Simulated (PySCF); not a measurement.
# Timings for C3H7ClOSi: KT2 and PBE0

C3H7ClOSi (SMILES [SiH3]OC=CCCl) has 13 atoms, and is taken here as neutral and with spin multiplicity 1. An NMR calculation at the PBE0/pcSseg-1 level (151 basis functions) finished in 13 s in PySCF, on 1 thread of an Arm Neoverse V1. Every run below took under five minutes.

Neighbour distances include: C–Cl 1.81 Å, Si–O 1.68 Å, C–O 1.35 Å, C–C 1.34 to 1.48 Å. NMR calculations, run with PySCF 2.14.0 (with in-house routines). Settings: density fitting. Each run used 1 thread of an Arm Neoverse V1.

| Method | Basis | Mean C shielding (ppm) | Mean H shielding (ppm) | HOMO–LUMO gap (eV) | Wall time | Notes |
| --- | --- | --- | --- | --- | --- | --- |
| KT2 | pcSseg-2 (328 functions) | 82.5 | 26.11 | 4.57 | 69 s |  |
| PBE0 | pcSseg-1 (151 functions) | 81.5 | 26.24 | 6.81 | 13 s | continuum solvent, dichloromethane |

No ratio is drawn from the two times, since the runs differ in settings.

Times are wall-clock times, each measured once on a host shared with other jobs, which makes it rough. The results hold for the settings shown, and need not be converged.
